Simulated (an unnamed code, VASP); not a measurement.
# BiTe3 at 3 levels of theory: results, times and hardware

The system is a crystal of composition BiTe3. A run at the HSE06 level (4 atoms, 4×4×4 k mesh) finished in 39 min in VASP, with 2 MPI ranks on an Intel Xeon Platinum 8488C (Sapphire Rapids).

Cell: 4 atoms, space group Pm-3m, edges of 6.041 Å, angles of 90°, 55.12 Å³ per atom. Single points, computed with VASP 6.6.1. Settings: no spin polarisation.

| Method | Basis | k mesh | Gap (eV) | Pressure (GPa) | Wall time | Hardware | Notes |
| --- | --- | --- | --- | --- | --- | --- | --- |
| PBE | PAW (Bi_d, Te), 500 eV | 9×9×9 | none | −0.2 | 2.9 min | 1 MPI rank, AMD EPYC (Zen 3) |  |
| r²SCAN | PAW (Bi_d, Te), 520 eV | 6×6×6 | none | −0.6 | 3.4 min | 1 MPI rank, Intel Xeon | also fields on a grid |
| HSE06 | PAW (Bi_d, Te), 520 eV | 4×4×4 | none | −1.0 | 39 min | 2 MPI ranks, Intel Xeon Platinum 8488C (Sapphire Rapids) |  |

No ratio to PBE is drawn for r²SCAN or HSE06, since the runs differ in hardware and settings. The times of r²SCAN and HSE06 include a first step with PBE, which took 36 s and 22 s. A busy host probably lengthened the run of HSE06.

Starting cell: 4 atoms, space group Pm-3m, edges of 5.097 Å, angles of 90°, 33.10 Å³ per atom. Relaxations of cell and atoms, run with the unnamed code. Settings: a 4×4×4 k mesh; no spin polarisation.

| Method | Basis | Relaxed volume (Å³/atom) | Gap (eV) | Hardware |
| --- | --- | --- | --- | --- |
| PBE | PAW, 420 eV | 29.59 | none | 1 thread, Intel Xeon Platinum 8488C (Sapphire Rapids) |
| r²SCAN | PAW, 500 eV | 29.63 | none | 1 thread, Intel Xeon 6975P-C (Granite Rapids) |

Each step of the HSE06 run was launched with `mpirun -np 2 vasp_std > vasp.out`.

Each time is the wall time of a single run on a host shared with other jobs, which makes it rough. Results belong to these settings; their convergence is not shown here.
